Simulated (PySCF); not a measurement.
# The cost of calculations on NaAlHCl2

NaAlHCl2 has 5 atoms, and is taken here with a charge of +1 and with spin multiplicity 1. An NMR calculation at the PBE0/pcSseg-1 level (93 basis functions) finished in 6.8 s in PySCF, on 1 thread of an Arm Neoverse N1. Every run below took under ten seconds.

Neighbour distances: Al–Cl 2.06 to 2.18 Å, Na–Cl 2.60 Å, Al–H 1.56 Å. NMR calculation, computed with PySCF 2.14.0 (with in-house routines). Settings: pcSseg-1 (93 functions); density fitting. PBE0 took 6.8 s on 1 thread of an Arm Neoverse N1. Result: mean H shielding 26.10 ppm, HOMO–LUMO gap 7.06 eV.

The geometry is the same as above. Single point, run with PySCF 2.14.0 (with in-house routines). Settings: def2-TZVP (149 functions); density fitting. ωB97X-D3(BJ) took 7.2 s on 1 thread of an Arm Neoverse N1. Result: energy −1325.75948 hartree, HOMO–LUMO gap 10.91 eV.

Times are wall-clock times, each measured once on a host shared with other jobs, which makes it rough. Results belong to these settings; their convergence is not shown here.
